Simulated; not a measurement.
Timings for MgGe2N3: PBE and r²SCAN

The system is a crystal of composition MgGe2N3. A run at the r²SCAN level (6 atoms, 12×12×4 k mesh) finished in 76 s, on 1 thread of an Arm Neoverse N1. Every run below took under five minutes.

Cell: 6 atoms, space group P3m1, edges of 3.358, 3.358 and 7.877 Å, angles of 90°, 90° and 120°, 12.82 Å³ per atom. Single points with forces and stress, run with an electronic-structure code. Settings: a 12×12×4 k mesh; no spin polarisation. Each one ran with 1 thread of an Arm Neoverse N1.

Method  Basis        Gap (eV)  Pressure (GPa)  Largest force (eV/Å)  Wall time  Notes
PBE     PAW, 420 eV  none      0.0             0.008                 3.9 min    also bands on a path, DOS, Bader charges, populations and fields on a grid
r²SCAN  PAW, 500 eV  none      −4.6            0.379                 76 s

No cost ratio is given, since the runs differ in settings.

The r²SCAN run was launched with:
    dft run input.yaml --threads 1 --pin off --max-ram 2560MiB --backend cpu --events-out ev --progress --plain --runs-dir out

Times are wall-clock times, each measured once on a shared host, where other jobs can slow it. The program was a development build of December 2026, and later builds may differ in speed. Results belong to these settings; their convergence is not shown here.
